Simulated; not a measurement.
# How long does CCSD(T) take for SiNH6O?

SiNH6O has 9 atoms, and is taken here as neutral and with spin multiplicity 2. A run at the CCSD(T)/def2-TZVPP level (188 basis functions) needed 3.0 min, on 4 threads of an AMD EPYC. Every run below took under five minutes.

Neighbour distances: Si–O 1.63 Å, Si–H 1.48 to 1.49 Å, O–H 0.97 Å, N–H 1.02 Å. No bond of normal length joins SiH4O and NH2, which come within 1.88 Å. Single points, run with an electronic-structure code. Settings: unrestricted. Each run used 4 threads of an AMD EPYC.

| Method | Basis | Energy (hartree) | Correlation energy (hartree) | Wall time | Notes |
| --- | --- | --- | --- | --- | --- |
| LDA | def2-TZVPP (188 functions) | −420.89164 | – | 5.5 s |  |
| PBE-D4 | def2-TZVPP (188 functions) | −422.80272 | – | 5.5 s |  |
| B97M-V | def2-TZVPP (188 functions) | −423.00175 | – | 11 s |  |
| r²SCAN-D4 | def2-TZVPP (188 functions) | −423.01603 | – | 8.0 s |  |
| HF | STO-3G (25 functions) | −416.60528 | – | 0.78 s |  |
| B3LYP-D4 | def2-TZVPP (188 functions) | −423.14953 | – | 5.5 s |  |
| PBE0-D4 | def2-TZVPP (188 functions) | −422.84082 | – | 5.5 s |  |
| ωB97M-V | def2-TZVPP (188 functions) | −423.02794 | – | 13 s |  |
| B2PLYP | def2-TZVPP (188 functions) | −422.89574 | – | 8.0 s | 7 frozen orbitals |
| MP2 | def2-QZVPP (364 functions) | −422.43076 | −0.60839 | 31 s | 7 frozen orbitals |
| RPA@PBE | def2-TZVPP (188 functions) | −422.73984 | −0.97262 | 12 s | 7 frozen orbitals |
| CCSD(T) | def2-TZVPP (188 functions) | −422.43023 | −0.62382 | 3.0 min | 7 frozen orbitals |

No ratio to PBE-D4/def2-TZVPP is drawn for the higher levels, because of different settings or searches for a lower state.

The CCSD(T)/def2-TZVPP run was launched with `dft run in.yaml --threads 4 --pin off --events-out ev --progress --plain --max-ram 9574MiB`.

Each time is the wall time of a single run on a host shared with other jobs, which makes it rough. The times of the program are those of a development build of December 2026. Unless noted, its times include a search for a lower state from other starts. The results hold for the settings shown, and need not be converged.
